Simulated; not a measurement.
# AuBr at 3 levels of theory: results, times and hardware

The system is a crystal of composition AuBr. A run at the PBE0 level (8 atoms, 4×4×4 k mesh) needed 92 s, on 2 threads of an AMD EPYC 9R45 (Zen 5). Every run below took under five minutes.

Starting cell: 8 atoms, space group I4_1/amd, edges of 6.744 Å, angles of 118.1°, 118.1° and 93.4°, 27.85 Å³ per atom. Relaxations of cell and atoms, computed with an electronic-structure code. Settings: a 6×6×6 k mesh; no spin polarisation.

| Method | Basis | Relaxed volume (Å³/atom) | Gap (eV) | Wall time | Hardware | Notes |
| --- | --- | --- | --- | --- | --- | --- |
| PBE-D3(BJ) | PAW, 420 eV | 27.98 | 1.72 | 43 s | 4 threads, Arm Neoverse V1 | also fields on a grid |
| r²SCAN | PAW (an earlier set), 500 eV | 29.44 | 2.37 | 61 s | 2 threads, AMD EPYC 9R45 (Zen 5) |  |

No ratio is drawn from the two times, since the runs differ in hardware and settings.

Another cell: 8 atoms, space group I4_1/amd, edges of 6.838 Å, angles of 116.9°, 116.9° and 95.4°, 29.44 Å³ per atom. Single point with forces, stress, DOS, Bader charges, populations and fields on a grid, run with an electronic-structure code. Settings: plane waves to 420 eV with PAW (an earlier set); a 4×4×4 k mesh; no spin polarisation. PBE0 took 92 s on 2 threads of an AMD EPYC 9R45 (Zen 5). Result: gap 3.49 eV, pressure 0.7 GPa, largest force 0.080 eV/Å.

The PBE0 run was launched with `dft run input.yaml --threads 2 --pin off --max-ram 5632MiB --backend cpu --events-out ev --progress --plain --runs-dir out`.

Times are wall-clock times, each measured once on a host shared with other jobs, which makes it rough. The program was a development build of December 2026, and later builds may differ in speed. Gaps are read on the k mesh, which can miss the band edges. Results belong to these settings; their convergence is not shown here.
